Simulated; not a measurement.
# Timings for NiGe: PBE, r²SCAN and more

The system is a crystal of composition NiGe. A relaxation of cell and atoms at the r²SCAN level (2 atoms, 18×18×18 k mesh) took 21 min, on 1 thread of an Intel Xeon Platinum 8259CL (Cascade Lake).

Starting cell: 2 atoms, space group R-3m, edges of 4.568 Å, angles of 33.6°, 12.97 Å³ per atom. Relaxations of cell and atoms, run with an electronic-structure code. Settings: an 18×18×18 k mesh.
- PBE (plane waves to 420 eV with PAW; no spin polarisation): 2.7 min on 1 thread of an Intel Xeon at 2.7 GHz; relaxed volume 13.41 Å³/atom, no gap
- PBEsol (plane waves to 420 eV with PAW; no spin polarisation): 3.0 min on 1 thread of an Arm Neoverse V1; relaxed volume 12.78 Å³/atom, no gap
- r²SCAN (plane waves to 500 eV with PAW; spin-polarised; also populations): 21 min on 1 thread of an Intel Xeon Platinum 8259CL (Cascade Lake); relaxed volume 12.94 Å³/atom, no gap

No ratio to PBE is drawn for r²SCAN, since the runs differ in hardware and settings.

The r²SCAN run was launched with `dft run input.yaml --threads 1 --pin off --max-ram 2560MiB --backend cpu --events-out ev --progress --plain --runs-dir out`.

Times are wall-clock times, each measured once on a host shared with other jobs, which makes it rough. The times of the program are those of a development build of December 2026. With spin, its times can include a search for a lower state. Some runs may not have reached the lowest state. The results hold for the settings shown, and need not be converged.
